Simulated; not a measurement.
# SnH2SeF at 3 levels of theory: results, times and hardware

SnH2SeF (SMILES [F][SnH]=[SeH+]) has 5 atoms, and is taken here with a charge of +1 and with spin multiplicity 1. A run at the CCSD(T)/def2-TZVPP level (157 basis functions) needed 57 s, on 2 threads of an Arm Neoverse V2. Every run below took under a minute.

Neighbour distances: Sn–Se 2.44 Å, Sn–F 1.91 Å, Sn–H 1.69 Å, Se–H 1.48 Å. Single points, run with an electronic-structure code. Settings: core potential. Hardware for each run: 2 threads of an Arm Neoverse V2.

| Method | Basis | Energy (hartree) | Correlation energy (hartree) | HOMO–LUMO gap (eV) | Wall time | Notes |
| --- | --- | --- | --- | --- | --- | --- |
| PBE0 | def2-TZVPD (171 functions) | −2716.31871 | – | 5.17 | 4.8 s | also forces |
| CCSD(T) | def2-TZVPP (157 functions) | −2714.46391 | −0.85362 | – | 57 s | 14 frozen orbitals |

No cost ratio is given, since the runs differ in settings.

Another geometry was used too. Neighbour distances: Sn–Se 2.50 Å, Sn–F 1.97 Å, Sn–H 1.86 Å, Se–H 1.47 Å. Single point, run with an electronic-structure code. Settings: def2-SVP (82 functions); no search from other starts; core potential. r²SCAN-D4 took 1.1 s on 2 threads of an Arm Neoverse V2. Result: energy −2716.27494 hartree.

The CCSD(T)/def2-TZVPP run was launched with `dft run input.yaml --threads 2 --pin off --max-ram 4350MiB --events-out events.jsonl --progress --plain --runs-dir runs`.

Times are wall-clock times, each measured once on a shared host, where other jobs can slow it. The times of the program are those of a development build of December 2026. Unless noted, its times include a search for a lower state from other starts. The results hold for the settings shown, and need not be converged.
